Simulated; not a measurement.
# The cost of calculations on CH4FGeO

CH4FGeO (SMILES [OH2+][CH2][Ge][F]) has 8 atoms, and is taken here with a charge of +1 and with spin multiplicity 1. A run at the CCSD(T)/def2-TZVP level (165 basis functions) took 83 s, on 2 threads of an Arm Neoverse V1. Every run below took under five minutes.

Neighbour distances include: Ge–F 1.83 Å, Ge–C 2.16 Å, C–O 1.48 Å, O–H 0.98 to 0.99 Å. Single points, computed with an electronic-structure code. Hardware for each run: 2 threads of an Arm Neoverse V1.

| Method | Basis | Energy (hartree) | Wall time | Notes |
| --- | --- | --- | --- | --- |
| r²SCAN-D4 | def2-SVP (94 functions) | −2291.75433 | 1.8 s | no search from other starts |
| HF | STO-3G (37 functions) | −2263.13500 | 0.18 s |  |

No ratio is drawn from the two times, since the runs differ in settings.

Another geometry was used too. Neighbour distances include: Ge–F 1.83 Å, Ge–C 2.11 Å, C–O 1.49 Å, O–H 0.98 to 1.03 Å. Single point, run with an electronic-structure code. Settings: def2-TZVP (165 functions). CCSD(T) (12 frozen orbitals) took 83 s on 2 threads of an Arm Neoverse V1. Result: energy −2290.62194 hartree, correlation energy −0.92810 hartree.

The CCSD(T)/def2-TZVP run was launched with `dft run input.yaml --threads 2 --pin off --max-ram 4350MiB --events-out events.jsonl --progress --plain --runs-dir runs`.

Times are wall-clock times, each measured once on a host shared with other jobs, which makes it rough. The times of the program are those of a development build of December 2026. Unless noted, its times include a search for a lower state from other starts. Results belong to these settings; their convergence is not shown here.
